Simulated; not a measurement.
# GaI3: results and run times by method

GaI3 has 4 atoms, and is taken here as neutral and with spin multiplicity 3, which need not be its ground state. A run at the PBE0-D4/def2-TZVP level (198 basis functions) took 15 s, on 2 threads of an Intel Xeon Platinum 8488C (Sapphire Rapids). Every run below took under a minute.

Neighbour distances: Ga–I 2.47 Å. Single points, run with an electronic-structure code. Settings: def2-TZVP (198 functions); unrestricted; no search from other starts; core potential. Hardware for each run: 2 threads of an Intel Xeon Platinum 8488C (Sapphire Rapids).

| Method | Energy (hartree) | Wall time | Notes |
| --- | --- | --- | --- |
| PBE-D4 | −2817.70790 | 6.0 s | started from an earlier run |
| r²SCAN-D4 | −2818.36029 | 11 s | started from an earlier run |
| PBE0-D4 | −2817.80636 | 15 s |  |

No ratio to PBE-D4 is drawn for r²SCAN-D4 or PBE0-D4, because of different settings or a start from an earlier run.

The PBE0-D4 run was launched with `dft run in.yaml --threads 2 --pin off --events-out ev --progress --plain --max-ram 4352MiB`.

Each time is the wall time of a single run on a host shared with other jobs, which makes it rough. The times of the program are those of a development build of December 2026. Results belong to these settings; their convergence is not shown here.
